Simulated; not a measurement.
# How long does CCSD(T) take for SnS2?

SnS2 has 3 atoms, and is taken here as neutral and with spin multiplicity 3, which need not be its ground state. A run at the CCSD(T)/def2-TZVPP level (134 basis functions) finished in 7.0 s, on 4 threads of an Arm Neoverse V2, building on an earlier run.

Neighbour distances: Sn–S 2.60 Å, S–S 1.99 Å. Single points, run with an electronic-structure code. Settings: unrestricted; no search from other starts. Each one ran with 4 threads of an Arm Neoverse V2.

| Method | Basis | Energy (hartree) | Correlation energy (hartree) | Wall time | Notes |
| --- | --- | --- | --- | --- | --- |
| BLYP-D4 | def2-TZVP (124 functions) | −1010.69773 | – | 1.2 s | core potential; started from an earlier run |
| PBE-D4 | def2-TZVP (124 functions) | −1010.40213 | – | 1.1 s | core potential; started from an earlier run |
| r²SCAN-D4 | def2-TZVP (124 functions) | −1010.76058 | – | 3.1 s | core potential; started from an earlier run |
| HF | STO-3G (45 functions) | −6749.61521 | – | 0.30 s |  |
| CAM-B3LYP-D4 | def2-TZVP (124 functions) | −1010.73075 | – | 1.9 s | core potential; started from an earlier run |
| HSE06-D4 | def2-TZVP (124 functions) | −1010.44894 | – | 1.7 s | core potential; started from an earlier run |
| LC-ωPBE | def2-TZVP (124 functions) | −1010.51004 | – | 1.9 s | core potential; started from an earlier run |
| B2PLYP | def2-TZVP (124 functions) | −1010.26769 | – | 2.3 s | 14 frozen orbitals; core potential; started from an earlier run |
| MP2 | def2-TZVP (124 functions) | −1009.07977 | −0.61467 | 1.1 s | 14 frozen orbitals; core potential; started from an earlier run |
| RPA@PBE | def2-TZVP (124 functions) | −1009.36220 | −0.94250 | 1.9 s | 14 frozen orbitals; core potential; started from an earlier run |
| CCSD(T) | def2-TZVPP (134 functions) | −1009.13122 | −0.66600 | 7.0 s | 14 frozen orbitals; core potential; started from an earlier run |

No ratio to PBE-D4/def2-TZVP is drawn for the higher levels, because of different settings or a start from an earlier run.

The CCSD(T)/def2-TZVPP run was launched with `dft run in.yaml --threads 4 --pin off --events-out ev --progress --plain --max-ram 3916MiB`.

Each time is the wall time of a single run on a shared host, where other jobs can slow it. The program was a development build of December 2026, and later builds may differ in speed. Results belong to these settings; their convergence is not shown here.
